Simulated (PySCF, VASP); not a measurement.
# How long does G₀W₀@PBE0 take for C2H5Br?

The system is C2H5Br in a periodic box. A run at the G₀W₀@PBE0 level (8 atoms, 1×1×1 k mesh) needed 30 s in PySCF, on 2 threads of an Intel Xeon at 2.7 GHz, building on an earlier run.

Cell: 8 atoms, edges of 13.000, 12.000 and 12.000 Å, angles of 90°. Single points, run with PySCF 2.14.0. Settings: Gaussian basis 6-31g* (all-electron); a 1×1×1 k mesh; no spin polarisation; integrals read from an earlier run. Each one ran with 2 threads of an Intel Xeon at 2.7 GHz.
- RPA@PBE (11 frozen bands; time includes a second solve with a finite-size correction): 38 s; correlation energy −2.653 eV/atom
- G₀W₀@PBE0 (11 frozen bands): 30 s; gap 12.59 eV

No ratio is drawn from the two times, because of a start from an earlier run. The 12.59 eV of G₀W₀@PBE0 is a quasiparticle gap; its starting point has 8.12 eV.

The starting cell is the same as above. Relaxation of the atoms, computed with VASP 6.6.1. Settings: plane waves to 520 eV with PAW (Br, C, H); a 1×1×1 k mesh; no spin polarisation. r²SCAN result: gap 5.98 eV.

The G₀W₀@PBE0 run was launched with `OMP_NUM_THREADS=2 python -u run.py > log`.

Each time is the wall time of a single run on a shared host, where other jobs can slow it. Gaps lie between the cell's highest filled and lowest empty level on the k mesh. The results hold for the settings shown, and need not be converged.
